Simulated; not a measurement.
# C12H16Se2Zr at 6 levels of theory: results, times and hardware

C12H16Se2Zr has 31 atoms, and is taken here with a charge of +1 and with spin multiplicity 2. A run at the PBE0-D4/def2-TZVP level (604 basis functions) needed 32 s, on one NVIDIA H100 GPU and 2 threads of an AMD EPYC 7R13 (Zen 3). Every run below took under a minute.

Neighbour distances include: Zr–Se 2.64 Å, Zr–C 2.49 to 2.55 Å, C–Se 1.98 Å, C–C 1.42 to 1.43 Å. Single points, computed with an electronic-structure code. Settings: def2-TZVP (604 functions); unrestricted; no search from other starts; density fitting; core potential. Each run used one NVIDIA H100 GPU and 2 threads of an AMD EPYC 7R13 (Zen 3).

| Method | Energy (hartree) | Wall time | Notes |
| --- | --- | --- | --- |
| PBE-D4 | −5315.86026 | 26 s | started from an earlier run |
| revPBE-D4 | −5316.75758 | 17 s | started from an earlier run |
| r²SCAN-D4 | −5316.89214 | 27 s | started from an earlier run |
| LC-ωPBE | −5316.14397 | 33 s | started from an earlier run |
| PBE0-D4 | −5316.03729 | 32 s |  |
| r²SCANh-D4 | −5316.84839 | 21 s | started from an earlier run |

No ratio to PBE-D4 is drawn for the higher levels, because of different settings or a start from an earlier run. A busy host probably lengthened these runs.

The PBE0-D4 run was launched with `dft run in.yaml --threads 2 --pin off --events-out ev --progress --plain --max-ram 32768MiB --backend cuda --devices 0, --max-vram 18GiB`.

Times are wall-clock times, each measured once on a host shared with other jobs, which makes it rough. Other jobs may have used the GPU too. The times of the program are those of a development build of December 2026. The results hold for the settings shown, and need not be converged.
